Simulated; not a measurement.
Timings for CH7BrGeSi: r²SCAN, CCSD(T) and more

CH7BrGeSi (SMILES C[SiH2][GeH2][Br]) has 11 atoms, and is taken here as neutral and with spin multiplicity 1. A run at the CCSD(T)/def2-SVP level (131 basis functions) took 31 s, on 2 threads of an Arm Neoverse V2. Every run below took under a minute.

Neighbour distances include: Ge–Br 2.37 Å, Ge–Si 2.41 Å, Si–C 1.89 Å, Ge–H 1.55 Å. Single points, run with an electronic-structure code. Hardware for each run: 2 threads of an Arm Neoverse V2.

Method   Basis                       Energy (hartree)  Correlation energy (hartree)  HOMO–LUMO gap (eV)  Dipole (D)  Wall time  Notes
PBE0     def2-TZVPD (254 functions)  −4982.31318       –                             6.63                2.55        16 s       also forces
MP2      def2-TZVPP (267 functions)  −4979.58265       −0.83725                      –                   –           11 s       24 frozen orbitals
CCSD(T)  def2-SVP (131 functions)    −4978.78672       −0.77042                      –                   –           31 s       24 frozen orbitals

No ratio to PBE0/def2-TZVPD is drawn for MP2/def2-TZVPP or CCSD(T)/def2-SVP, since the runs differ in settings.

Another geometry was used too. Neighbour distances include: Ge–Br 2.30 Å, Ge–Si 2.38 Å, Si–C 1.89 Å, Ge–H 1.53 Å. Single point, run with an electronic-structure code. Settings: def2-SVP (131 functions); no search from other starts. r²SCAN-D4 took 3.3 s on 2 threads of an Arm Neoverse V2. Result: energy −4982.25643 hartree.

The CCSD(T)/def2-SVP run was launched with:
    dft run input.yaml --threads 2 --pin off --max-ram 4350MiB --events-out events.jsonl --progress --plain --runs-dir runs

Times are wall-clock times, each measured once on a shared host, where other jobs can slow it. The times of the program are those of a development build of December 2026. Unless noted, its times include a search for a lower state from other starts. The results hold for the settings shown, and need not be converged.
